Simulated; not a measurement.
# The cost of calculations on TiGa10O18

The system is a supercell of composition TiGa10O18 with a charge of −2 per cell. A run at the HSE06 level (29 atoms, 1×1×1 shifted k mesh) finished in 29 s, on 8 threads of an Arm Neoverse V1.

Cell: 29 atoms, edges of 9.250, 5.877 and 6.416 Å, angles of 103.3°, 103.9° and 90°, 11.34 Å³ per atom. Single points with forces, run with an electronic-structure code. Settings: no spin polarisation. Each one ran with 8 threads of an Arm Neoverse V1.

| Method | Basis | k mesh | Gap (eV) | Largest force (eV/Å) | Wall time |
| --- | --- | --- | --- | --- | --- |
| PBE | PAW (an earlier set), 420 eV | 2×2×2 shifted | 2.32 | 0.078 | 5.8 s |
| r²SCAN | PAW (an earlier set), 500 eV | 1×1×1 shifted | 2.69 | 0.403 | 4.1 s |
| HSE06 | PAW (an earlier set), 420 eV | 1×1×1 shifted | 4.04 | 0.780 | 29 s |

No ratio to PBE is drawn for r²SCAN or HSE06, since the runs differ in settings. At one k point in this cell, the results of HSE06 may be off.

The HSE06 run was launched with `dft run input.yaml --threads 8 --pin off --max-ram 18841MiB --backend cpu --events-out ev --progress --plain --runs-dir out`.

Each time is the wall time of a single run on a shared host, where other jobs can slow it. The program was a development build of December 2026, and later builds may differ in speed. Gaps lie between the cell's highest filled and lowest empty level on the k mesh. The 1×1×1 mesh is coarse, and a denser one would cost more. Results belong to these settings; their convergence is not shown here.
